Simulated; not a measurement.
# C6H6: results and run times by method

C6H6 (SMILES C=C=CC=C=C) has 12 atoms, and is taken here as neutral and with spin multiplicity 1. A run at the MP2/def2-QZVPP level (516 basis functions) finished in 52 s, on 8 threads of an Intel Xeon at 2.5 GHz (Skylake/Cascade Lake). Every run below took under five minutes.

Neighbour distances: C–C 1.30 to 1.46 Å, C–H 1.09 Å. Single points, run with an electronic-structure code. Each run used 8 threads of an Intel Xeon at 2.5 GHz (Skylake/Cascade Lake).

| Method | Basis | Energy (hartree) | Correlation energy (hartree) | Wall time | Notes |
| --- | --- | --- | --- | --- | --- |
| LDA | def2-TZVPP | −230.04133 | – | 4.8 s |  |
| PBE-D4 | def2-TZVPP | −231.91114 | – | 6.4 s |  |
| r²SCAN-D4 | def2-TZVPP | −232.06984 | – | 7.0 s |  |
| B3LYP-D4 | def2-TZVPP | −232.23694 | – | 7.7 s |  |
| PBE0-D4 | def2-SVP (114 functions) | −231.67401 | – | 2.9 s |  |
| ωB97M-V | def2-TZVPP | −232.10435 | – | 16 s |  |
| B2PLYP | def2-TZVPP | −231.99861 | – | 19 s | 6 frozen orbitals |
| MP2 | def2-QZVPP (516 functions) | −231.66400 | −0.99065 | 52 s | 6 frozen orbitals |
| CCSD(T) | def2-TZVPP | −231.68515 | −1.02145 | 2.7 min | 6 frozen orbitals |

No ratio to PBE-D4/def2-TZVPP is drawn for the higher levels, because of different settings or possibly different loads on the hosts.

The MP2/def2-QZVPP run was launched with `dft run input.yaml --threads 8 --pin off --max-ram 22528MiB --backend cpu --events-out ev --progress --plain --runs-dir out`.

Times are wall-clock times, each measured once on a host shared with other jobs, which makes it rough. The program was a development build of December 2026, and later builds may differ in speed. Unless noted, its times include a search for a lower state from other starts. Results belong to these settings; their convergence is not shown here.
